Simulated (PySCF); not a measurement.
# C6H10: results and run times by method

C6H10 (SMILES C#CCC(C)C) has 16 atoms, and is taken here as neutral and with spin multiplicity 1. An NMR calculation at the PBE0/pcSseg-1 level (152 basis functions) needed 8.3 s in PySCF, on 1 thread of an AMD EPYC 9B45 (Zen 5).

Neighbour distances: C–C 1.20 to 1.54 Å, C–H 1.05 to 1.10 Å. NMR calculations, computed with PySCF 2.14.0 (with in-house routines). Settings: density fitting. Each run used 1 thread of an AMD EPYC 9B45 (Zen 5).
- PBE (def2-SVPD, 200 functions): 22 s; mean C shielding 149.1 ppm, mean H shielding 30.36 ppm, HOMO–LUMO gap 6.41 eV
- PBE0 (pcSseg-1, 152 functions): 8.3 s; mean C shielding 140.7 ppm, mean H shielding 30.36 ppm, HOMO–LUMO gap 8.85 eV

No cost ratio is given, since the runs differ in settings.

Each time is the wall time of a single run on a shared host, where other jobs can slow it. The results hold for the settings shown, and need not be converged.
